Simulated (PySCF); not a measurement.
# C6H14P2 at 2 levels of theory: results, times and hardware

C6H14P2 (SMILES C=CCP(=C)(P)CC) has 22 atoms, and is taken here as neutral and with spin multiplicity 1. An NMR calculation at the PBE0/pcSseg-1 level (220 basis functions) needed 68 s in PySCF, on 1 thread of an Arm Neoverse N1. Every run below took under five minutes.

Neighbour distances include: P–P 2.23 Å, C–P 1.67 to 1.88 Å, C–C 1.34 to 1.52 Å, P–H 1.43 Å. NMR calculations, computed with PySCF 2.14.0 (with in-house routines). Settings: pcSseg-1 (220 functions); density fitting. Hardware for each run: 1 thread of an Arm Neoverse N1.

| Method | Mean C shielding (ppm) | Mean H shielding (ppm) | HOMO–LUMO gap (eV) | Wall time | Notes |
| --- | --- | --- | --- | --- | --- |
| PBE0 | 125.0 | 28.81 | 4.66 | 68 s | continuum solvent, cyclohexane |
| mPW1PW91 | 123.7 | 28.90 | 4.55 | 64 s |  |

No ratio is drawn from the two times, since the runs differ in settings.

Times are wall-clock times, each measured once on a host shared with other jobs, which makes it rough. Results belong to these settings; their convergence is not shown here.
